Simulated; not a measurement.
# What PBE and PBE0 cost for Zn6S5Cl2

Zn6S5Cl2 has 13 atoms, and is taken here as neutral and with spin multiplicity 3, which need not be its ground state. A run at the PBE0-D4/def2-TZVP level (547 basis functions) needed 20 s, on one NVIDIA H100 GPU and 2 threads of an AMD EPYC 7R13 (Zen 3). Every run below took under a minute.

Neighbour distances: Zn–Zn 2.87 to 2.96 Å, Zn–Cl 2.13 Å, Zn–S 2.14 to 2.63 Å. Single points, run with an electronic-structure code. Settings: def2-TZVP (547 functions); unrestricted; no search from other starts; density fitting. Each one ran with one NVIDIA H100 GPU and 2 threads of an AMD EPYC 7R13 (Zen 3).
- PBE-D4 (started from an earlier run): 25 s; energy −13585.48185 hartree
- PBE0-D4: 20 s; energy −13585.81276 hartree

No ratio is drawn from the two times, since the runs differ in settings.

The PBE0-D4 run was launched with `dft run in.yaml --threads 2 --pin off --events-out ev --progress --plain --max-ram 32768MiB --backend cuda --devices 0, --max-vram 18GiB`.

Each time is the wall time of a single run on a host shared with other jobs, which makes it rough. Other jobs may have used the GPU too. The program was a development build of December 2026, and later builds may differ in speed. Results belong to these settings; their convergence is not shown here.
